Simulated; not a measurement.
The cost of calculations on Li2NbF6

The system is a crystal of composition Li2NbF6. A relaxation of cell and atoms at the r²SCAN level (9 atoms, 6×6×6 k mesh) needed 9.5 s, on 4 threads of an AMD EPYC 9R45 (Zen 5). Every run below took under five minutes.

Starting cell: 9 atoms, space group P-31m, edges of 4.963, 4.963 and 4.617 Å, angles of 90°, 90° and 120°, 10.95 Å³ per atom. Relaxations of cell and atoms, run with an electronic-structure code.

Method  Basis                         k mesh  Relaxed volume (Å³/atom)  Gap (eV)  Net moment (μB)  Wall time  Hardware                          Notes
PBE     PAW, 420 eV                   6×6×4   11.33                     none      1.00             87 s       1 thread, Arm Neoverse V1         spin-polarised; also populations
r²SCAN  PAW (an earlier set), 500 eV  6×6×6   10.71                     none      –                9.5 s      4 threads, AMD EPYC 9R45 (Zen 5)  no spin polarisation

No cost ratio is given, since the runs differ in hardware and settings.

The r²SCAN run was launched with:
    dft run input.yaml --threads 4 --pin off --max-ram 10240MiB --backend cpu --events-out ev --progress --plain --runs-dir out

Times are wall-clock times, each measured once on a shared host, where other jobs can slow it. The program was a development build of December 2026, and later builds may differ in speed. Results belong to these settings; their convergence is not shown here.
